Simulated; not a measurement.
# HfSnO4: results and run times by method

The system is a crystal of composition HfSnO4. A run at the HSE06 level (12 atoms, 4×4×2 k mesh) needed 86 s, on one NVIDIA H100 GPU and 2 threads of an AMD EPYC 7R13 (Zen 3). Every run below took under five minutes.

Cell: 12 atoms, space group P2_1/m, edges of 5.434, 3.457 and 7.538 Å, angles of 90°, 102° and 90°, 11.54 Å³ per atom. Single points with forces, stress and bands on a path, run with an electronic-structure code. Settings: no spin polarisation. Hardware for each run: one NVIDIA H100 GPU and 2 threads of an AMD EPYC 7R13 (Zen 3).
- PBE (plane waves to 420 eV with PAW; 6×8×4 mesh; also fields on a grid): 16 s; gap 2.78 eV, pressure 6.9 GPa, largest force 0.299 eV/Å
- r²SCAN (plane waves to 500 eV with PAW; 6×8×4 mesh; also fields on a grid): 27 s; gap 3.35 eV, pressure 0.0 GPa, largest force 0.001 eV/Å
- HSE06 (plane waves to 420 eV with PAW; 4×4×2 mesh): 86 s; gap 4.32 eV, pressure −1.0 GPa, largest force 0.194 eV/Å
- PBE0 (plane waves to 420 eV with PAW; 4×4×2 mesh): 90 s; gap 5.05 eV, pressure −1.0 GPa, largest force 0.193 eV/Å

No ratio to PBE is drawn for r²SCAN, HSE06 or PBE0, since the runs differ in settings.

Starting cell: 12 atoms, space group P2_1/m, edges of 5.510, 3.495 and 7.628 Å, angles of 90°, 102.3° and 90°, 11.96 Å³ per atom. Relaxation of cell and atoms, computed with an electronic-structure code. Settings: plane waves to 500 eV with PAW; a 4×6×4 k mesh; no spin polarisation. r²SCAN took 37 s on one NVIDIA H100 GPU and 2 threads of an AMD EPYC 7R13 (Zen 3). Result: relaxed volume 11.54 Å³/atom, gap 3.37 eV.

Each time is the wall time of a single run on a shared host, where other jobs can slow it. Other jobs may have used the GPU too. The program was a development build of December 2026, and later builds may differ in speed. Gaps are read on the k mesh, which can miss the band edges. Results belong to these settings; their convergence is not shown here.
